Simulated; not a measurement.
# What r²SCAN and CCSD(T) cost for C3H7N3OSi

C3H7N3OSi (SMILES O[SiH2]Cn1cncn1) has 15 atoms, and is taken here as neutral and with spin multiplicity 1. A run at the CCSD(T)/def2-SVP level (151 basis functions) finished in 21 s, on 4 threads of an Intel Xeon Platinum 8375C (Ice Lake). Every run below took under a minute.

Neighbour distances include: Si–O 1.65 Å, Si–C 1.91 Å, N–N 1.34 Å, C–N 1.32 to 1.45 Å. Single points, run with an electronic-structure code. Each run used 4 threads of an Intel Xeon Platinum 8375C (Ice Lake).

| Method | Basis | Energy (hartree) | Correlation energy (hartree) | Wall time | Notes |
| --- | --- | --- | --- | --- | --- |
| MP2 | def2-TZVPP (357 functions) | −646.45292 | −1.45022 | 7.5 s | 12 frozen orbitals |
| CCSD(T) | def2-SVP (151 functions) | −645.74462 | −1.26254 | 21 s | 12 frozen orbitals |

No ratio is drawn from the two times, since the runs differ in settings.

Another geometry was used too. Neighbour distances include: Si–O 1.61 Å, Si–C 1.93 Å, N–N 1.34 Å, C–N 1.32 to 1.43 Å. Single point, run with an electronic-structure code. Settings: def2-SVP (151 functions); no search from other starts. r²SCAN-D4 took 1.4 s on 4 threads of an Intel Xeon Platinum 8375C (Ice Lake). Result: energy −646.95343 hartree.

The CCSD(T)/def2-SVP run was launched with `dft run input.yaml --threads 4 --pin off --max-ram 7830MiB --events-out events.jsonl --progress --plain --runs-dir runs`.

Each time is the wall time of a single run on a host shared with other jobs, which makes it rough. The program was a development build of December 2026, and later builds may differ in speed. Unless noted, its times include a search for a lower state from other starts. The results hold for the settings shown, and need not be converged.
